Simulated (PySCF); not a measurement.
Timings for C6H7Br: HCTH407 and PBE0

C6H7Br (SMILES C#CC=CC(C)Br) has 14 atoms, and is taken here as neutral and with spin multiplicity 1. A TDDFT calculation at the PBE0/def2-SVPD level (217 basis functions) needed 43 s in PySCF, on 1 thread of an Arm Neoverse V1. Every run below took under a minute.

Neighbour distances: C–Br 2.00 Å, C–C 1.20 to 1.52 Å, C–H 1.05 to 1.09 Å. TDDFT calculations with polarisability, computed with PySCF 2.14.0 (with in-house routines). Settings: def2-SVPD (217 functions); density fitting. Each run used 1 thread of an Arm Neoverse V1.

Method   Lowest singlet excitation (eV)  HOMO–LUMO gap (eV)  Wall time  Notes
HCTH407  4.30                            3.74                43 s       1 singlet and 5 triplets
PBE0     4.93                            5.64                43 s       6 singlets and 2 triplets; also fields on a grid

No ratio is drawn from the two times, since the runs differ in settings.

Each time is the wall time of a single run on a shared host, where other jobs can slow it. The results hold for the settings shown, and need not be converged.
